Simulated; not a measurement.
# C2H6AlB: results and run times by method

C2H6AlB has 10 atoms, and is taken here as neutral and with spin multiplicity 1. A run at the CCSD(T)/def2-TZVPP level (219 basis functions) finished in 57 s, on 2 threads of an Arm Neoverse V2. Every run below took under a minute.

Neighbour distances include: Al–B 2.13 Å, C–C 1.34 Å, B–C 1.54 Å, Al–H 1.60 Å. Single points, computed with an electronic-structure code. Settings: def2-TZVPP (219 functions). Hardware for each run: 2 threads of an Arm Neoverse V2.
- PBE-D4: 1.9 s; energy −346.77128 hartree
- r²SCAN-D4: 3.9 s; energy −346.96512 hartree
- B3LYP-D4: 2.4 s; energy −347.11401 hartree
- PBE0-D4: 2.9 s; energy −346.81409 hartree, HOMO–LUMO gap 4.69 eV
- ωB97M-V: 9.5 s; energy −346.98333 hartree
- CCSD(T) (8 frozen orbitals): 57 s; energy −346.37833 hartree, correlation energy −0.57050 hartree

On like hardware and at like settings, r²SCAN-D4 took about 2.1 times as long as PBE-D4, ωB97M-V about 5.0 times and CCSD(T) about 30 times.

The CCSD(T) run was launched with `dft run in.yaml --threads 2 --pin off --events-out ev --progress --plain --max-ram 4352MiB`.

Times are wall-clock times, each measured once on a shared host, where other jobs can slow it. The program was a development build of December 2026, and later builds may differ in speed. Unless noted, its times include a search for a lower state from other starts. The results hold for the settings shown, and need not be converged.
